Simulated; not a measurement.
# How long does CCSD(T) take for C2H3FO?

C2H3FO has 7 atoms, and is taken here with a charge of +1 and with spin multiplicity 2. A run at the CCSD(T)/def2-TZVPP level (166 basis functions) took 2.6 min, on 2 threads of an Arm Neoverse V1. Every run below took under five minutes.

Neighbour distances include: C–F 1.35 Å, C–O 1.35 Å, C–C 1.32 Å, O–H 0.96 Å. Single points, run with an electronic-structure code. Settings: unrestricted. Each one ran with 2 threads of an Arm Neoverse V1.

| Method | Basis | Energy (hartree) | Correlation energy (hartree) | Wall time | Notes |
| --- | --- | --- | --- | --- | --- |
| PBE-D4 | def2-TZVPP (166 functions) | −252.54907 | – | 2.6 s |  |
| r²SCAN-D4 | def2-TZVPP (166 functions) | −252.69325 | – | 6.0 s |  |
| B3LYP-D4 | def2-TZVPP (166 functions) | −252.82002 | – | 3.5 s |  |
| PBE0-D4 | def2-TZVPP (166 functions) | −252.54620 | – | 3.3 s |  |
| ωB97M-V | def2-TZVPP (166 functions) | −252.73175 | – | 11 s |  |
| B2PLYP | def2-TZVPP (166 functions) | −252.64087 | – | 4.9 s | 4 frozen orbitals |
| MP2 | def2-QZVPP (318 functions) | −252.37947 | −0.82579 | 18 s | 4 frozen orbitals |
| CCSD(T) | def2-TZVPP (166 functions) | −252.35811 | −0.81559 | 2.6 min | 4 frozen orbitals |

No ratio to PBE-D4/def2-TZVPP is drawn for the higher levels, because of different settings or searches for a lower state.

The CCSD(T)/def2-TZVPP run was launched with `dft run in.yaml --threads 2 --pin off --events-out ev --progress --plain --max-ram 4352MiB`.

Times are wall-clock times, each measured once on a shared host, where other jobs can slow it. The program was a development build of December 2026, and later builds may differ in speed. Unless noted, its times include a search for a lower state from other starts. The results hold for the settings shown, and need not be converged.
